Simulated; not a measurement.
# InSi2H4O at 2 levels of theory: results, times and hardware

InSi2H4O has 8 atoms, and is taken here with a charge of +1 and with spin multiplicity 1. A run at the r²SCAN-D4/def2-SVP level (96 basis functions) took 2.4 s, on 1 thread of an Intel Xeon Platinum 8488C (Sapphire Rapids).

Neighbour distances: In–Si 2.92 Å, In–O 2.44 Å, Si–O 1.52 Å, Si–H 1.49 Å. No bond of normal length joins InSi2H2O, H and H, which come within 0.82 Å. Single points, run with an electronic-structure code. Each one ran with 1 thread of an Intel Xeon Platinum 8488C (Sapphire Rapids).

| Method | Basis | Energy (hartree) | HOMO–LUMO gap (eV) | Wall time | Notes |
| --- | --- | --- | --- | --- | --- |
| r²SCAN-D4 | def2-SVP (96 functions) | −846.20605 | 2.84 | 2.4 s | no search from other starts; core potential |
| HF | STO-3G (54 functions) | −6330.02184 | – | 0.91 s |  |

No ratio is drawn from the two times, since the runs differ in settings.

The r²SCAN-D4/def2-SVP run was launched with `dft run input.yaml --threads 1 --pin off --max-ram 2610MiB --events-out events.jsonl --progress --plain --runs-dir runs`.

Times are wall-clock times, each measured once on a host shared with other jobs, which makes it rough. The program was a development build of December 2026, and later builds may differ in speed. Unless noted, its times include a search for a lower state from other starts. The results hold for the settings shown, and need not be converged.
